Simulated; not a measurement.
# What LDA and HSE06 cost for MnCuO2

The system is a crystal of composition MnCuO2. A run at the HSE06 level (4 atoms, 6×6×3 k mesh) took 2.5 min, on 1 thread of an Intel Xeon Platinum 8488C (Sapphire Rapids).

Cell: 4 atoms, space group C2/m, edges of 3.118, 3.118 and 5.898 Å, angles of 102.9°, 102.9° and 55.1°, 11.38 Å³ per atom. Single points with forces and stress, run with an electronic-structure code. Settings: spin-polarised.

| Method | Basis | k mesh | Gap (eV) | Pressure (GPa) | Largest force (eV/Å) | Net moment (μB) | Wall time | Hardware | Notes |
| --- | --- | --- | --- | --- | --- | --- | --- | --- | --- |
| LDA | all-electron LAPW | 10×10×5 | none | 6.7 | 5.612 | 3.58 | 93 s | 4 threads, Arm Neoverse V2 | also bands on a path |
| PBEsol | all-electron LAPW | 10×10×5 | none | 14.0 | 5.977 | 3.78 | 91 s | 4 threads, Arm Neoverse V2 | also bands on a path |
| r²SCAN | PAW, 500 eV | 13×13×6 | none | 18.8 | 6.889 | 3.98 | 2.6 min | 1 thread, Intel Xeon at 2.3 GHz | also populations, fields on a grid and field gradients |
| HSE06 | PAW, 420 eV | 6×6×3 | 1.33 | 20.2 | 6.987 | 4.00 | 2.5 min | 1 thread, Intel Xeon Platinum 8488C (Sapphire Rapids) | also populations and field gradients |

No ratio to LDA is drawn for r²SCAN or HSE06, since the runs differ in hardware and settings. The forces show that the atoms are well away from equilibrium.

The HSE06 run was launched with `dft run input.yaml --threads 1 --pin off --max-ram 3072MiB --backend cpu --events-out ev --progress --plain --runs-dir out`.

Each time is the wall time of a single run on a host shared with other jobs, which makes it rough. The program was a development build of December 2026, and later builds may differ in speed. With spin, its times can include a search for a lower state. Gaps are read on the k mesh, which can miss the band edges. The results hold for the settings shown, and need not be converged.
